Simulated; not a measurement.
Timings for CaGa11HO18: PBE, HSE06 and more

The system is a supercell of composition CaGa11HO18 with a charge of +1 per cell. A run at the HSE06 level (31 atoms, 1×1×1 shifted k mesh) needed 45 s, on 8 threads of an Intel Xeon 6975P-C (Granite Rapids), building on an earlier run. Every run below took under a minute.

Cell: 31 atoms, edges of 9.250, 5.877 and 6.416 Å, angles of 103.3°, 103.9° and 90°, 10.61 Å³ per atom. Single points with forces, computed with an electronic-structure code. Settings: a 1×1×1 shifted k mesh; spin-polarised; total moment held. Each run used 8 threads of an Intel Xeon 6975P-C (Granite Rapids).

Method  Basis                         Gap (eV)  Largest force (eV/Å)  Net moment (μB)  Wall time  Notes
LDA     PAW (an earlier set), 420 eV  0.13      0.394                 1.00             3.3 s
PBE     PAW (an earlier set), 550 eV  0.14      0.037                 1.00             4.3 s
r²SCAN  PAW (an earlier set), 500 eV  0.16      0.351                 1.00             5.9 s
HSE06   PAW (an earlier set), 420 eV  0.62      0.822                 1.00             45 s       started from an earlier run; also populations, field gradients and analysis of states

No ratio to PBE is drawn for r²SCAN or HSE06, since the runs differ in settings. The gap is 0.49 eV wider with HSE06 than with LDA. At one k point in this cell, the results of HSE06 may be off.

The HSE06 run was launched with:
    dft run input.yaml --threads 8 --pin off --max-ram 18841MiB --backend cpu --events-out ev --progress --plain --runs-dir out

Times are wall-clock times, each measured once on a host shared with other jobs, which makes it rough. The times of the program are those of a development build of December 2026. With spin, its times can include a search for a lower state. Gaps lie between the cell's highest filled and lowest empty level on the k mesh. The 1×1×1 mesh is coarse, and a denser one would cost more. Results belong to these settings; their convergence is not shown here.
